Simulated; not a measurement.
# Timings for C2H4OS: PBE, CCSD(T) and more

C2H4OS has 8 atoms, and is taken here with a charge of +1 and with spin multiplicity 2. A run at the CCSD(T)/def2-QZVPP level (361 basis functions) needed 41 s, on one NVIDIA H100 GPU and 2 threads of an AMD EPYC 7R13 (Zen 3). Every run below took under a minute.

Neighbour distances: S–O 1.48 Å, C–S 1.81 Å, C–C 1.49 Å, C–H 1.08 Å. Single points, run with an electronic-structure code. Settings: unrestricted.

| Method | Basis | Energy (hartree) | Correlation energy (hartree) | Wall time | Hardware | Notes |
| --- | --- | --- | --- | --- | --- | --- |
| PBE-D4 | def2-TZVPP (191 functions) | −551.36664 | – | 17 s | 2 threads, AMD EPYC 7R13 (Zen 3) |  |
| r²SCAN-D4 | def2-TZVPP (191 functions) | −551.60195 | – | 40 s | 2 threads, AMD EPYC 7R13 (Zen 3) |  |
| B3LYP-D4 | def2-TZVPP (191 functions) | −551.73035 | – | 20 s | 2 threads, AMD EPYC 7R13 (Zen 3) |  |
| PBE0-D4 | def2-TZVPP (191 functions) | −551.39829 | – | 28 s | 2 threads, AMD EPYC 7R13 (Zen 3) |  |
| ωB97M-V | def2-TZVPP (191 functions) | −551.62089 | – | 45 s | 2 threads, AMD EPYC 7R13 (Zen 3) |  |
| B2PLYP | def2-TZVPP (191 functions) | −551.45348 | – | 33 s | 2 threads, AMD EPYC 7R13 (Zen 3) | 8 frozen orbitals |
| CCSD(T) | def2-TZVPP (191 functions) | −550.92441 | −0.76668 | 6.0 s | 1 × NVIDIA H100 + 2 threads, AMD EPYC 7R13 (Zen 3) | 8 frozen orbitals |
| CCSD(T) | def2-QZVPP (361 functions) | −550.99235 | −0.81532 | 41 s | 1 × NVIDIA H100 + 2 threads, AMD EPYC 7R13 (Zen 3) | 8 frozen orbitals |

No ratio to PBE-D4/def2-TZVPP is drawn for the higher levels, because of different hardware or settings or searches for a lower state.

The CCSD(T)/def2-QZVPP run was launched with `dft run in.yaml --threads 2 --pin off --events-out ev --progress --plain --max-ram 22528MiB --backend cuda --devices 0, --max-vram 18GiB`.

Each time is the wall time of a single run on a host shared with other jobs, which makes it rough. Other jobs may have used the GPU too. The program was a development build of December 2026, and later builds may differ in speed. Unless noted, its times include a search for a lower state from other starts. The results hold for the settings shown, and need not be converged.
